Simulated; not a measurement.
# The cost of calculations on C2H5BClF

C2H5BClF (SMILES CCB(F)Cl) has 10 atoms, and is taken here as neutral and with spin multiplicity 1. A run at the CCSD(T)/def2-TZVPP level (236 basis functions) finished in 81 s, on 4 threads of an Arm Neoverse V2. Every run below took under five minutes.

Neighbour distances include: B–Cl 1.76 Å, B–F 1.32 Å, C–C 1.52 Å, B–C 1.56 Å. Single points, computed with an electronic-structure code. Each one ran with 4 threads of an Arm Neoverse V2.

| Method | Basis | Energy (hartree) | Correlation energy (hartree) | HOMO–LUMO gap (eV) | Dipole (D) | Wall time | Notes |
| --- | --- | --- | --- | --- | --- | --- | --- |
| LDA | def2-TZVPP (236 functions) | −661.16944 | – | 5.94 | – | 0.85 s |  |
| revPBE-D4 | def2-TZVPP (236 functions) | −664.19310 | – | 6.16 | – | 1.4 s |  |
| B97M-V | def2-TZVPP (236 functions) | −664.18752 | – | 6.99 | – | 6.0 s |  |
| r²SCAN-D4 | def2-TZVPP (236 functions) | −664.19014 | – | 6.81 | 1.66 | 3.2 s | also forces |
| HSE06-D4 | def2-TZVPP (236 functions) | −663.93243 | – | 7.76 | – | 2.0 s |  |
| PBE0-D4 | def2-TZVPP (236 functions) | −663.95138 | – | 8.55 | – | 1.9 s |  |
| ωB97X-V | def2-TZVPP (236 functions) | −664.19694 | – | 13.29 | – | 5.0 s |  |
| B2PLYP | def2-TZVPP (236 functions) | −664.04266 | – | – | – | 3.2 s | 9 frozen orbitals |
| MP2 | def2-QZVPP (448 functions) | −663.46067 | −0.95458 | – | – | 13 s | 9 frozen orbitals |
| RPA@PBE | def2-TZVPP (236 functions) | −663.86553 | −1.43385 | – | – | 3.4 s | 9 frozen orbitals |
| CCSD(T) | def2-TZVPP (236 functions) | −663.44534 | −0.96109 | – | – | 81 s | 9 frozen orbitals |

On like hardware and at like settings, B2PLYP/def2-TZVPP took about 2.3 times as long as revPBE-D4/def2-TZVPP, RPA@PBE/def2-TZVPP about 2.5 times and CCSD(T)/def2-TZVPP about 60 times. No ratio to revPBE-D4/def2-TZVPP is drawn for r²SCAN-D4/def2-TZVPP or MP2/def2-QZVPP, since the runs differ in settings.

The CCSD(T)/def2-TZVPP run was launched with `dft run in.yaml --threads 4 --pin off --events-out ev --progress --plain --max-ram 10444MiB`.

Times are wall-clock times, each measured once on a host shared with other jobs, which makes it rough. The program was a development build of December 2026, and later builds may differ in speed. Unless noted, its times include a search for a lower state from other starts. The results hold for the settings shown, and need not be converged.
